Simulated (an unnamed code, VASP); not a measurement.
LaN: results and run times by method

The system is a crystal of composition LaN. A run at the G₀W₀@PBE level (2 atoms, 4×4×4 k mesh) finished in 2.5 min in VASP, with 1 MPI rank on an AMD EPYC (Zen 3).

Cell: 2 atoms, space group F-43m, edges of 3.963 Å, angles of 60°, 22.01 Å³ per atom. Single points, computed with VASP 6.6.1. Settings: no spin polarisation.

Method       Basis                      k mesh  Gap (eV)  Pressure (GPa)  Wall time  Hardware                                                 Notes
PBE          PAW (La, N), 600 eV        6×6×6   1.19      0.2             14 s       1 MPI rank, Intel Xeon Platinum 8481C (Sapphire Rapids)
r²SCAN       PAW (La, N), 660 eV        4×4×4   1.54      −0.4            44 s       1 MPI rank, AMD EPYC (Zen 5)
HF           PAW (La, N), 520 eV        6×6×6   8.42      6.8             40 min     1 MPI rank, Intel Xeon Platinum 8488C (Sapphire Rapids)
HSE06        PAW (La, N), 520 eV        4×4×4   2.19      −1.0            13 min     1 MPI rank, AMD EPYC (Zen 3)                             also fields on a grid
PBE0         PAW (La, N), 520 eV        6×6×6   2.88      −0.7            30 min     1 MPI rank, Intel Xeon
G₀W₀@PBE     PAW (La_GW, N_GW), 500 eV  4×4×4   1.66      –               2.5 min    1 MPI rank, AMD EPYC (Zen 3)                             66 bands; screening to 150 eV; PRECFOCK = Fast
G₀W₀@PBEsol  PAW (La_GW, N_GW), 500 eV  4×4×4   1.83      –               3.0 min    1 MPI rank, Intel Xeon                                   123 bands; screening to 200 eV; PRECFOCK = Fast
G₀W₀@r²SCAN  PAW (La_GW, N_GW), 500 eV  4×4×4   1.72      –               2.1 min    1 MPI rank, Intel Xeon                                   66 bands; screening to 150 eV; PRECFOCK = Fast

No ratio to PBE is drawn for the higher levels, since the runs differ in hardware and settings. The 1.66 eV of G₀W₀@PBE is a quasiparticle gap; its starting point has 1.18 eV. The times of r²SCAN, HF, HSE06 and PBE0 include a first step with PBE, which took 11 s, 9.9 s, 17 s and 11 s. Of the 2.1 min for G₀W₀@r²SCAN, the GW step itself took 44 s.

The cell is the same as above. Single points with forces and stress, computed with the unnamed code. Settings: no spin polarisation.

Method  Basis        k mesh  Gap (eV)  Pressure (GPa)  Notes
PBE     PAW, 420 eV  8×8×8   1.17      0.4             also bands on a path
r²SCAN  PAW, 500 eV  6×6×6   1.51      0.0
HF      PAW, 420 eV  6×6×6   8.40      7.2             also bands on a path
HSE06   PAW, 420 eV  6×6×6   2.17      −0.6            also bands on a path

At the same numerical settings on the same kind of machine, HSE06 took about as long as HF.

The starting cell is the same as above. Relaxation of cell and atoms, run with VASP 6.6.1. Settings: plane waves to 600 eV with PAW (La, N); a 6×6×6 k mesh; no spin polarisation. HSE06 took 43 min with 4 MPI ranks on an Intel Xeon Platinum 8375C (Ice Lake). Result: relaxed volume 21.82 Å³/atom, gap 2.20 eV.

The time of HSE06 includes a first relaxation with PBE, which took 17 s.

Starting cell: 2 atoms, space group F-43m, edges of 3.969 Å, angles of 60°, 22.10 Å³ per atom. Relaxations of cell and atoms, computed with VASP 6.6.1. Settings: an 8×8×8 k mesh; no spin polarisation. Each one ran with 1 MPI rank on an Intel Xeon.

Method  Basis                Relaxed volume (Å³/atom)  Gap (eV)  Wall time
PBEsol  PAW (La, N), 600 eV  21.29                     1.09      48 s
r²SCAN  PAW (La, N), 660 eV  21.95                     1.53      3.4 min

No ratio is drawn from the two times, since the runs differ in settings. The time of r²SCAN includes a first relaxation with PBE, which took 32 s.

Each step of the G₀W₀@PBE run was launched with:
    mpirun -np 1 vasp_std > vasp.out

Times are wall-clock times, each measured once on a shared host, where other jobs can slow it. The unnamed code was a development build of December 2026. Gaps are read on the k mesh, which can miss the band edges. The results hold for the settings shown, and need not be converged.
